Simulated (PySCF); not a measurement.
# C6H11N at 3 levels of theory: results, times and hardware

C6H11N (SMILES [H]N=C(C=CC)CC) has 18 atoms, and is taken here as neutral and with spin multiplicity 1. An NMR calculation at the PBE0/pcSseg-1 level (174 basis functions) needed 35 s in PySCF, on 1 thread of an Arm Neoverse N1.

Neighbour distances: C–N 1.26 Å, C–C 1.33 to 1.53 Å, N–H 1.02 Å, C–H 1.08 to 1.09 Å. NMR calculations with field gradients, computed with PySCF 2.14.0 (with in-house routines). Settings: density fitting. Each one ran with 1 thread of an Arm Neoverse N1.

| Method | Basis | Mean C shielding (ppm) | Mean H shielding (ppm) | HOMO–LUMO gap (eV) | Wall time | Notes |
| --- | --- | --- | --- | --- | --- | --- |
| BLYP | pcSseg-1 (174 functions) | 88.8 | 28.40 | 3.65 | 54 s | also a triplet excitation |
| KT3 | 6-31++G** (192 functions) | 116.2 | 28.53 | 4.04 | 40 s | continuum solvent, chloroform; also a triplet excitation |
| PBE0 | pcSseg-1 (174 functions) | 98.1 | 28.30 | 6.10 | 35 s |  |

No ratio to BLYP/pcSseg-1 is drawn for PBE0/pcSseg-1, since the runs differ in settings.

Times are wall-clock times, each measured once on a shared host, where other jobs can slow it. Results belong to these settings; their convergence is not shown here.
